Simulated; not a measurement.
# InGaP2: results and run times by method

The system is a crystal of composition InGaP2. A run at the HSE06 level (8 atoms, 4×4×2 k mesh) took 85 s, on one NVIDIA H100 GPU and 2 threads of an AMD EPYC 7R13 (Zen 3).

Cell: 8 atoms, space group Cm, edges of 6.939, 6.939 and 6.978 Å, angles of 99.4°, 99.4° and 33.5°, 22.87 Å³ per atom. Single points with forces, stress and bands on a path, computed with an electronic-structure code. Settings: no spin polarisation.

| Method | Basis | k mesh | Gap (eV) | Pressure (GPa) | Largest force (eV/Å) | Wall time | Hardware | Notes |
| --- | --- | --- | --- | --- | --- | --- | --- | --- |
| PBE | PAW, 420 eV | 6×6×4 | 1.00 | 2.0 | 0.030 | 32 s | 2 threads, AMD EPYC 7R13 (Zen 3) | also fields on a grid |
| r²SCAN | PAW, 500 eV | 6×6×4 | 1.46 | 0.0 | 0.003 | 36 s | 2 threads, AMD EPYC 7R13 (Zen 3) |  |
| HSE06 | PAW, 420 eV | 4×4×2 | 1.86 | 0.1 | 0.084 | 85 s | 1 × NVIDIA H100 + 2 threads, AMD EPYC 7R13 (Zen 3) |  |
| PBE0 | PAW, 420 eV | 4×4×2 | 2.51 | −0.1 | 0.087 | 78 s | 1 × NVIDIA H100 + 2 threads, AMD EPYC 7R13 (Zen 3) | also fields on a grid |

No ratio to PBE is drawn for r²SCAN, HSE06 or PBE0, since the runs differ in hardware or settings.

Starting cell: 16 atoms, space group Cm, edges of 6.932, 6.932 and 8.004 Å, angles of 90°, 106.8° and 99.6°, 22.67 Å³ per atom. Relaxations of cell and atoms, run with an electronic-structure code. Settings: a 4×4×4 k mesh; no spin polarisation. Each run used 8 threads of an Intel Xeon 6975P-C (Granite Rapids).

| Method | Basis | Relaxed volume (Å³/atom) | Gap (eV) | Wall time |
| --- | --- | --- | --- | --- |
| PBE | PAW (an earlier set), 420 eV | 23.59 | 0.80 | 53 s |
| r²SCAN | PAW (an earlier set), 500 eV | 22.92 | 1.44 | 94 s |

No ratio is drawn from the two times, since the runs differ in settings.

The r²SCAN (relaxation) run was launched with `dft run input.yaml --threads 8 --pin off --max-ram 22528MiB --backend cpu --events-out ev --progress --plain --runs-dir out`.

Each time is the wall time of a single run on a shared host, where other jobs can slow it. Other jobs may have used the GPU too. The times of the program are those of a development build of December 2026. Gaps are read on the k mesh, which can miss the band edges. The results hold for the settings shown, and need not be converged.
